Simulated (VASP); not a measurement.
# The cost of calculations on URuSb2

The system is a crystal of composition URuSb2. A run at the r²SCAN+U level (8 atoms, 6×6×4 k mesh) needed 18 min in VASP, with 4 MPI ranks on an Intel Xeon Platinum 8488C (Sapphire Rapids).

Cell: 8 atoms, space group P4/nmm, edges of 4.449, 4.449 and 9.887 Å, angles of 90°, 24.46 Å³ per atom. Single point with forces, stress and populations, computed with VASP 6.6.1. Settings: plane waves to 500 eV with PAW (Ru_pv, Sb, U); a 6×6×4 k mesh; spin-polarised. PBE+U (U = 4 eV on U) took 9.1 min with 1 MPI rank on an Intel Xeon Platinum 8488C (Sapphire Rapids). Result: no gap, pressure −0.6 GPa, largest force 0.050 eV/Å, net moment 5.57 μB.

Another cell: 8 atoms, space group P4/nmm, edges of 4.425, 4.425 and 9.792 Å, angles of 90°, 23.97 Å³ per atom. Single point with forces, stress and populations, run with VASP 6.6.1. Settings: plane waves to 800 eV with PAW (Ru_pv, Sb, U); a 6×6×4 k mesh; spin-polarised. r²SCAN+U (U = 2 eV on U) took 18 min with 4 MPI ranks on an Intel Xeon Platinum 8488C (Sapphire Rapids). Result: no gap, pressure −0.4 GPa, largest force 0.080 eV/Å, net moment 5.28 μB.

The time of r²SCAN+U includes a first step with PBE, which took 6.3 min.

Each step of the r²SCAN+U run was launched with `mpirun -np 4 vasp_std > vasp.out`.

Times are wall-clock times, each measured once on a host shared with other jobs, which makes it rough. Some runs may not have reached the lowest state. Results belong to these settings; their convergence is not shown here.
